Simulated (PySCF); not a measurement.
# What PBE and B3LYP cost for C5H7F

C5H7F (SMILES CC12CC1C2F) has 13 atoms, and is taken here as neutral and with spin multiplicity 1. An NMR calculation at the B3LYP/pcSseg-1 level (137 basis functions) finished in 20 s in PySCF, on 1 thread of an Intel Xeon Platinum 8175M (Skylake). Every run below took under a minute.

Neighbour distances: C–F 1.36 Å, C–C 1.48 to 1.49 Å, C–H 1.09 to 1.10 Å. NMR calculations, computed with PySCF 2.14.0 (with in-house routines). Settings: pcSseg-1 (137 functions); density fitting. Each run used 1 thread of an Intel Xeon Platinum 8175M (Skylake).
- LDA: 30 s; mean C shielding 152.6 ppm, mean H shielding 29.32 ppm, HOMO–LUMO gap 6.79 eV
- PBE: 35 s; mean C shielding 152.6 ppm, mean H shielding 29.69 ppm, HOMO–LUMO gap 6.82 eV
- B3LYP: 20 s; mean C shielding 153.1 ppm, mean H shielding 29.86 ppm, HOMO–LUMO gap 8.31 eV
- PBE0: 21 s; mean C shielding 158.8 ppm, mean H shielding 29.74 ppm, HOMO–LUMO gap 8.86 eV
- ωB97X-D: 22 s; mean C shielding 159.0 ppm, mean H shielding 29.85 ppm, HOMO–LUMO gap 12.53 eV

With matching settings and hardware, PBE0 took about 0.60 times as long as PBE. A ratio under one can come from fewer iterations or a quieter host.

Each time is the wall time of a single run on a host shared with other jobs, which makes it rough. The results hold for the settings shown, and need not be converged.
